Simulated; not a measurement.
# Timings for TiSiH3: PBE, CCSDT(Q) and more

TiSiH3 has 5 atoms, and is taken here with a charge of +1 and with spin multiplicity 5, which need not be its ground state. A run at the CCSDT(Q)/def2-SVP level (64 basis functions) took 3.9 min, on 1 thread of an Arm Neoverse V1. Every run below took under ten minutes.

Neighbour distances: Ti–Si 2.61 Å, Ti–H 2.08 Å, Si–H 1.48 to 1.54 Å. Single points, computed with an electronic-structure code. Settings: def2-SVP (64 functions); unrestricted. Each one ran with 1 thread of an Arm Neoverse V1.

| Method | Energy (hartree) | Correlation energy (hartree) | Wall time | Notes |
| --- | --- | --- | --- | --- |
| PBE | −1139.78113 | – | 56 s |  |
| revPBE | −1140.00960 | – | 51 s |  |
| B97M-V | −1139.88309 | – | 6.5 min |  |
| r²SCAN | −1140.11808 | – | 2.6 min |  |
| HF | −1138.60773 | – | 8.5 s |  |
| B3LYP | −1140.20653 | – | 36 s |  |
| PBE0 | −1139.84801 | – | 16 s |  |
| ωB97M-V | −1140.07801 | – | 2.7 min |  |
| B2PLYP | −1139.77977 | – | 25 s | 14 frozen orbitals |
| RPA@PBE | −1138.88079 | −0.30722 | 60 s | 14 frozen orbitals |
| BCCD | −1138.76098 | −0.15426 | 67 s | 14 frozen orbitals |
| CCSD(T) | −1138.76507 | −0.15834 | 66 s | 14 frozen orbitals |
| CCSDT(Q) | −1138.76643 | −0.15970 | 3.9 min | 14 frozen orbitals |

No ratio to PBE is drawn for the higher levels, because of searches for a lower state. Some correlated runs don't start from the lowest Hartree–Fock determinant. CCSDT(Q) lies 1.36 millihartree below CCSD(T).

The CCSDT(Q) run was launched with `dft run in.yaml --threads 1 --pin off --events-out ev --progress --plain --max-ram 2393MiB`.

Times are wall-clock times, each measured once on a host shared with other jobs, which makes it rough. The times of the program are those of a development build of December 2026. Unless noted, its times include a search for a lower state from other starts. The results hold for the settings shown, and need not be converged.
